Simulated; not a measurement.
Si21H30: results and run times by method

Si21H30 has 51 atoms, and is taken here as neutral and with spin multiplicity 1. A run at the RPA@PBE/def2-SVP level (528 basis functions) finished in 11 s, on one NVIDIA H100 GPU and 2 threads of an AMD EPYC 7R13 (Zen 3), building on an earlier run. Every run below took under a minute.

Neighbour distances: Si–Si 2.34 to 2.41 Å, Si–H 1.49 to 1.51 Å. Single points, computed with an electronic-structure code. Settings: no search from other starts. Hardware for each run: one NVIDIA H100 GPU and 2 threads of an AMD EPYC 7R13 (Zen 3).

Method      Basis                     Energy (hartree)  Correlation energy (hartree)  HOMO–LUMO gap (eV)  Dipole (D)  Wall time  Notes
PBE-D4      def2-SVP (528 functions)  −6092.62638       –                             4.00                –           4.2 s      density fitting; started from an earlier run
r²SCAN-D4   def2-SVP (528 functions)  −6095.19238       –                             4.35                –           5.5 s      density fitting; started from an earlier run
HF          6-31G (333 functions)     −6084.03161       –                             10.69               –           5.5 s
PBE0        cc-pVDZ (528 functions)   −6095.02015       –                             –                   0.40        8.5 s      density fitting; also forces
r²SCAN0-D4  def2-SVP (528 functions)  −6095.12707       –                             5.81                –           7.0 s      density fitting; started from an earlier run
ωB97X-V     def2-SVP (528 functions)  −6094.73403       –                             9.54                –           15 s       density fitting; started from an earlier run
MP2         def2-SVP (528 functions)  −6085.28426       −2.08367                      –                   –           8.0 s      105 frozen orbitals; started from an earlier run
RPA@PBE     def2-SVP (528 functions)  −6086.87813       −3.92823                      –                   –           11 s       105 frozen orbitals; started from an earlier run

No ratio to PBE-D4/def2-SVP is drawn for the higher levels, because of different settings or a start from an earlier run.

The RPA@PBE/def2-SVP run was launched with:
    dft run in.yaml --threads 2 --pin off --events-out ev --progress --plain --max-ram 20480MiB --backend cuda --devices 0, --max-vram 18GiB

Each time is the wall time of a single run on a shared host, where other jobs can slow it. Other jobs may have used the GPU too. The times of the program are those of a development build of December 2026. The results hold for the settings shown, and need not be converged.
